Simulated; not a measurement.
# How long does CCSD(T) take for CH3BO2?

CH3BO2 has 7 atoms, and is taken here with a charge of +1 and with spin multiplicity 2. A run at the CCSD(T)/def2-TZVPP level (166 basis functions) needed 2.1 min, on 2 threads of an Arm Neoverse V1.

Neighbour distances: C–O 1.21 to 1.33 Å, B–C 1.56 Å, O–H 0.97 Å, B–H 1.19 Å. Single points, run with an electronic-structure code. Settings: unrestricted. Hardware for each run: 2 threads of an Arm Neoverse V1.

| Method | Basis | Energy (hartree) | Correlation energy (hartree) | Wall time | Notes |
| --- | --- | --- | --- | --- | --- |
| PBE-D4 | def2-TZVPP (166 functions) | −214.64732 | – | 4.9 s |  |
| r²SCAN-D4 | def2-TZVPP (166 functions) | −214.77919 | – | 8.0 s |  |
| B3LYP-D4 | def2-TZVPP (166 functions) | −214.89950 | – | 4.1 s |  |
| PBE0-D4 | def2-TZVPP (166 functions) | −214.64677 | – | 3.7 s |  |
| ωB97M-V | def2-TZVPP (166 functions) | −214.81321 | – | 17 s |  |
| B2PLYP | def2-TZVPP (166 functions) | −214.72894 | – | 12 s | 4 frozen orbitals |
| MP2 | def2-QZVPP (318 functions) | −214.46917 | −0.69884 | 40 s | 4 frozen orbitals |
| CCSD(T) | def2-TZVPP (166 functions) | −214.47243 | −0.71179 | 2.1 min | 4 frozen orbitals |

No ratio to PBE-D4/def2-TZVPP is drawn for the higher levels, because of different settings or searches for a lower state.

The CCSD(T)/def2-TZVPP run was launched with `dft run in.yaml --threads 2 --pin off --events-out ev --progress --plain --max-ram 4352MiB`.

Each time is the wall time of a single run on a host shared with other jobs, which makes it rough. The times of the program are those of a development build of December 2026. Unless noted, its times include a search for a lower state from other starts. Results belong to these settings; their convergence is not shown here.
